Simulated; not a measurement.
# How long does PBE0 take for B10?

B10 has 10 atoms, and is taken here with a charge of +1 and with spin multiplicity 2. A run at the PBE0-D4/def2-TZVP level (310 basis functions) needed 48 s, on 4 threads of an Arm Neoverse V1, building on an earlier run.

Neighbour distances: B–B 1.54 to 1.92 Å. Single points, computed with an electronic-structure code. Settings: def2-TZVP (310 functions); unrestricted; no search from other starts; started from an earlier run. Each run used 4 threads of an Arm Neoverse V1.

| Method | Energy (hartree) | Wall time | Notes |
| --- | --- | --- | --- |
| PBE-D4 | −247.57192 | 32 s | also forces |
| r²SCAN-D4 | −247.78883 | 30 s |  |
| PBE0-D4 | −247.59120 | 48 s |  |

No ratio to PBE-D4 is drawn for r²SCAN-D4 or PBE0-D4, since the runs differ in settings. ⟨S²⟩ of the unrestricted determinant reaches 1.42, against 0.75 for a pure spin state.

The PBE0-D4 run was launched with `dft run in.yaml --threads 4 --pin off --events-out ev --progress --plain --max-ram 6963MiB`.

Times are wall-clock times, each measured once on a shared host, where other jobs can slow it. The times of the program are those of a development build of December 2026. The results hold for the settings shown, and need not be converged.
